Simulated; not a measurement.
# What HF and r²SCAN cost for C4H10Al

C4H10Al has 15 atoms, and is taken here with a charge of +1 and with spin multiplicity 1. A run at the r²SCAN-D4/def2-SVP level (124 basis functions) took 2.4 s, on 2 threads of an Arm Neoverse V2. Every run below took under ten seconds.

Neighbour distances: Al–C 2.28 to 2.33 Å, C–C 1.48 to 1.57 Å, Al–H 1.52 Å, C–H 1.08 to 1.11 Å. Single points, computed with an electronic-structure code. Each run used 2 threads of an Arm Neoverse V2.
- r²SCAN-D4 (def2-SVP, 124 functions; no search from other starts): 2.4 s; energy −400.24775 hartree
- HF (STO-3G, 39 functions): 0.16 s; energy −394.25148 hartree

No cost ratio is given, since the runs differ in settings.

The r²SCAN-D4/def2-SVP run was launched with `dft run input.yaml --threads 2 --pin off --max-ram 4350MiB --events-out events.jsonl --progress --plain --runs-dir runs`.

Times are wall-clock times, each measured once on a host shared with other jobs, which makes it rough. The program was a development build of December 2026, and later builds may differ in speed. Unless noted, its times include a search for a lower state from other starts. The results hold for the settings shown, and need not be converged.
